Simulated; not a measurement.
# CH2SSiSn: results and run times by method

CH2SSiSn (SMILES C1[Si]2=[Sn]=[S]12) has 6 atoms, and is taken here as neutral and with spin multiplicity 1. A run at the CCSD(T)/def2-SVP level (86 basis functions) needed 19 s, on 1 thread of an Intel Xeon at 2.5 GHz (Skylake/Cascade Lake). Every run below took under a minute.

Neighbour distances include: Sn–S 2.59 Å, Sn–Si 2.63 Å, Si–S 2.35 Å, C–S 1.83 Å. Single points, computed with an electronic-structure code. Settings: core potential. Hardware for each run: 1 thread of an Intel Xeon at 2.5 GHz (Skylake/Cascade Lake).
- PBE0 (def2-TZVPD, 200 functions; also forces): 28 s; energy −941.02597 hartree, HOMO–LUMO gap 2.57 eV, dipole 2.14 D
- MP2 (def2-TZVPP, 193 functions; 15 frozen orbitals): 27 s; energy −939.61708 hartree, correlation energy −0.76324 hartree
- CCSD(T) (def2-SVP, 86 functions; 15 frozen orbitals): 19 s; energy −939.06858 hartree, correlation energy −0.50544 hartree

No ratio to PBE0/def2-TZVPD is drawn for MP2/def2-TZVPP or CCSD(T)/def2-SVP, since the runs differ in settings.

The CCSD(T)/def2-SVP run was launched with `dft run input.yaml --threads 1 --pin off --max-ram 2610MiB --events-out events.jsonl --progress --plain --runs-dir runs`.

Each time is the wall time of a single run on a host shared with other jobs, which makes it rough. The times of the program are those of a development build of December 2026. Unless noted, its times include a search for a lower state from other starts. The results hold for the settings shown, and need not be converged.
